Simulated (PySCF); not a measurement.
# The cost of calculations on LaH5O4

LaH5O4 has 10 atoms, and is taken here as neutral and with spin multiplicity 1. A run at the CAM-B3LYP level (114 basis functions) finished in 9.4 s in PySCF, on 2 threads of an Arm Neoverse V1, building on an earlier run. Every run below took under a minute.

Neighbour distances: La–O 2.18 to 2.62 Å, O–H 0.96 Å. Single points with forces, run with PySCF 2.14.0. Settings: La lcecp-1-SVP with ECP46, O def2-SVP, H def2-SVP (114 functions); density fitting; started from an earlier run. Each run used 2 threads of an Arm Neoverse V1.
- TPSS: 17 s; energy −335.48492 hartree, HOMO–LUMO gap 4.24 eV, dipole 4.45 D
- r²SCAN: 12 s; energy −335.31552 hartree, HOMO–LUMO gap 4.93 eV, dipole 4.49 D
- HF: 3.7 s; energy −333.47380 hartree, HOMO–LUMO gap 12.42 eV, dipole 4.81 D
- CAM-B3LYP: 9.4 s; energy −335.32281 hartree, HOMO–LUMO gap 8.38 eV, dipole 4.58 D
- TPSSh: 12 s; energy −335.44269 hartree, HOMO–LUMO gap 5.16 eV, dipole 4.50 D

No ratio to TPSS is drawn for CAM-B3LYP or TPSSh, because of a start from an earlier run.

The CAM-B3LYP run was launched with `OMP_NUM_THREADS=2 python run.py`.

Times are wall-clock times, each measured once on a host shared with other jobs, which makes it rough. Results belong to these settings; their convergence is not shown here.
